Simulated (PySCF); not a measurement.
# Timings for C6H16P: WP04 and PBE0

C6H16P (SMILES CCC(C)[PH+](C)C) has 23 atoms, and is taken here with a charge of +1 and with spin multiplicity 1. An NMR calculation at the PBE0/pcSseg-1 level (206 basis functions) needed 26 s in PySCF, on 1 thread of an Intel Xeon Platinum 8488C (Sapphire Rapids). Every run below took under a minute.

Neighbour distances: C–P 1.80 to 1.82 Å, C–C 1.52 to 1.54 Å, P–H 1.41 Å, C–H 1.10 to 1.11 Å. NMR calculations, run with PySCF 2.14.0 (with in-house routines). Settings: pcSseg-1 (206 functions); density fitting. Hardware for each run: 1 thread of an Intel Xeon Platinum 8488C (Sapphire Rapids).

| Method | Mean C shielding (ppm) | Mean H shielding (ppm) | HOMO–LUMO gap (eV) | Wall time | Notes |
| --- | --- | --- | --- | --- | --- |
| PBE0 | 170.3 | 29.39 | 9.96 | 26 s | continuum solvent, chloroform |
| WP04 | 155.5 | 29.66 | 9.12 | 25 s |  |

No cost ratio is given, since the runs differ in settings.

Times are wall-clock times, each measured once on a host shared with other jobs, which makes it rough. The results hold for the settings shown, and need not be converged.
